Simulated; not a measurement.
# InSi17N24 at 2 levels of theory: results, times and hardware

The system is a supercell of composition InSi17N24. A relaxation of the atoms at the HSE06 level (42 atoms, 1×1×1 shifted k mesh) finished in 26 s, on one NVIDIA GB300 GPU and 8 threads of an Arm Neoverse V2. Every run below took under a minute.

Starting cell: 42 atoms, edges of 7.625, 7.625 and 8.731 Å, angles of 90°, 90° and 120°, 10.47 Å³ per atom. Relaxation of the atoms, computed with an electronic-structure code. Further output: populations and analysis of states. Settings: plane waves to 420 eV with PAW; a 1×1×1 shifted k mesh; spin-polarised; symmetry off. HSE06 took 26 s on one NVIDIA GB300 GPU and 8 threads of an Arm Neoverse V2. Result: gap 1.47 eV, net moment 1.00 μB.

Starting cell: 42 atoms, edges of 7.625, 7.625 and 8.731 Å, angles of 90°, 90° and 120°, 10.47 Å³ per atom. Its atoms' positions may differ from those above. Relaxation of the atoms, computed with an electronic-structure code. Further output: populations. Settings: plane waves to 420 eV with PAW; a 1×1×1 shifted k mesh; spin-polarised; symmetry off. PBEsol took 14 s on one NVIDIA H100 GPU and 2 threads of an AMD EPYC 7R13 (Zen 3). Result: gap 0.11 eV, net moment 1.00 μB.

The HSE06 run was launched with `dft run in.yaml --threads 8 --pin off --max-ram 118750MiB --runs-dir r --events-out ev --progress --plain --backend cuda --devices 0,`.

Times are wall-clock times, each measured once on a host shared with other jobs, which makes it rough. Other jobs may have used the GPU too. The times of the program are those of a development build of December 2026. With spin, its times can include a search for a lower state. Gaps lie between the cell's highest filled and lowest empty level on the k mesh. The 1×1×1 mesh is coarse, and a denser one would cost more. The results hold for the settings shown, and need not be converged.
